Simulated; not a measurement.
# The cost of calculations on Mg2H2Cl2

Mg2H2Cl2 has 6 atoms, and is taken here as neutral and with spin multiplicity 3, which need not be its ground state. A run at the PBE0-D4/def2-TZVP level (150 basis functions) needed 7.5 s, on 2 threads of an Intel Xeon 6975P-C (Granite Rapids). Every run below took under a minute.

Neighbour distances: Mg–Cl 2.40 Å, Mg–Mg 3.38 Å, Mg–H 1.69 Å. Single points, computed with an electronic-structure code. Settings: def2-TZVP (150 functions); unrestricted; no search from other starts. Each run used 2 threads of an Intel Xeon 6975P-C (Granite Rapids).
- PBE-D4 (started from an earlier run): 2.9 s; energy −1321.14222 hartree
- r²SCAN-D4 (started from an earlier run): 10 s; energy −1321.65178 hartree
- PBE0-D4: 7.5 s; energy −1321.24293 hartree

No ratio to PBE-D4 is drawn for r²SCAN-D4 or PBE0-D4, because of different settings or a start from an earlier run.

The PBE0-D4 run was launched with `dft run in.yaml --threads 2 --pin off --events-out ev --progress --plain --max-ram 4352MiB`.

Times are wall-clock times, each measured once on a host shared with other jobs, which makes it rough. The program was a development build of December 2026, and later builds may differ in speed. The results hold for the settings shown, and need not be converged.
